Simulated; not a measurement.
# What PBE and r²SCAN cost for K3TaTe4

The system is a crystal of composition K3TaTe4. A run at the r²SCAN level (8 atoms, 6×6×6 k mesh) needed 46 s, on 1 thread of an Arm Neoverse V2. Every run below took under a minute.

Cell: 8 atoms, space group I-43m, edges of 7.491 Å, angles of 109.5°, 40.45 Å³ per atom. Single points with forces and stress, computed with an electronic-structure code. Settings: no spin polarisation. Each one ran with 1 thread of an Arm Neoverse V2.
- PBE (plane waves to 420 eV with PAW; 2×2×2 mesh): 3.5 s; gap 1.25 eV, pressure 0.1 GPa, largest force 0.008 eV/Å
- r²SCAN (plane waves to 500 eV with PAW; 6×6×6 mesh): 46 s; gap 1.52 eV, pressure −0.6 GPa, largest force 0.161 eV/Å

No ratio is drawn from the two times, since the runs differ in settings.

The r²SCAN run was launched with `dft run input.yaml --threads 1 --pin off --max-ram 2560MiB --backend cpu --events-out ev --progress --plain --runs-dir out`.

Times are wall-clock times, each measured once on a shared host, where other jobs can slow it. The program was a development build of December 2026, and later builds may differ in speed. Gaps are read on the k mesh, which can miss the band edges. Results belong to these settings; their convergence is not shown here.
